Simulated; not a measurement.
# How long does r²SCAN take for BHTeOCl?

BHTeOCl (SMILES Cl[BH-]1O[Te]1) has 5 atoms, and is taken here with a charge of −1 and with spin multiplicity 1. A run at the r²SCAN-D4/def2-SVPD level (113 basis functions) finished in 3.3 s, on 2 threads of an Arm Neoverse N1. Every run below took under ten seconds.

Neighbour distances include: Te–O 2.14 Å, B–Te 2.33 Å, B–Cl 1.85 Å, B–O 1.31 Å. Single points, computed with an electronic-structure code. Each run used 2 threads of an Arm Neoverse N1.
- r²SCAN-D4 (def2-SVPD, 113 functions; no search from other starts; core potential): 3.3 s; energy −828.84381 hartree
- HF (STO-3G, 47 functions): 0.55 s; energy −7100.52447 hartree

No cost ratio is given, since the runs differ in settings.

The r²SCAN-D4/def2-SVPD run was launched with `dft run input.yaml --threads 2 --pin off --max-ram 4350MiB --events-out events.jsonl --progress --plain --runs-dir runs`.

Each time is the wall time of a single run on a host shared with other jobs, which makes it rough. The times of the program are those of a development build of December 2026. Unless noted, its times include a search for a lower state from other starts. The results hold for the settings shown, and need not be converged.
